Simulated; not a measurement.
# C2H9AlSSi: results and run times by method

C2H9AlSSi (SMILES [CH3][AlH][SiH](C)S) has 14 atoms, and is taken here as neutral and with spin multiplicity 1. A run at the CCSD(T)/def2-TZVPP level (314 basis functions) needed 13 min, on 4 threads of an Arm Neoverse V2.

Neighbour distances include: Si–S 2.15 Å, Al–Si 2.47 Å, Si–C 1.88 Å, Al–C 1.95 Å. Single points, run with an electronic-structure code. Each run used 4 threads of an Arm Neoverse V2.

| Method | Basis | Energy (hartree) | Correlation energy (hartree) | HOMO–LUMO gap (eV) | Dipole (D) | Wall time | Notes |
| --- | --- | --- | --- | --- | --- | --- | --- |
| PBE-D4 | def2-TZVPP (314 functions) | −1011.26729 | – | 3.41 | 2.09 | 3.1 s | also forces |
| r²SCAN-D4 | def2-TZVPP (314 functions) | −1011.70774 | – | 3.92 | 2.16 | 6.0 s | also forces |
| PBE0-D4 | def2-TZVPP (314 functions) | −1011.37093 | – | 5.37 | – | 4.2 s |  |
| ωB97M-V | def2-TZVPP (314 functions) | −1011.71606 | – | 9.02 | 2.06 | 15 s | also forces |
| ωB97X-V | def2-TZVPP (314 functions) | −1011.67066 | – | 9.55 | – | 11 s |  |
| B2PLYP | def2-TZVPP (314 functions) | −1011.38863 | – | – | – | 7.5 s | 17 frozen orbitals |
| MP2 | def2-QZVPP (594 functions) | −1010.27822 | −0.79196 | – | – | 33 s | 17 frozen orbitals |
| CCSD(T) | def2-TZVPP (314 functions) | −1010.29961 | −0.84433 | – | – | 13 min | 17 frozen orbitals |

On like hardware and at like settings, r²SCAN-D4/def2-TZVPP took about 1.9 times as long as PBE-D4/def2-TZVPP, and ωB97M-V/def2-TZVPP about 4.8 times. No ratio to PBE-D4/def2-TZVPP is drawn for the other higher levels, since the runs differ in settings.

The CCSD(T)/def2-TZVPP run was launched with `dft run in.yaml --threads 4 --pin off --events-out ev --progress --plain --max-ram 10444MiB`.

Each time is the wall time of a single run on a host shared with other jobs, which makes it rough. The times of the program are those of a development build of December 2026. Unless noted, its times include a search for a lower state from other starts. Results belong to these settings; their convergence is not shown here.
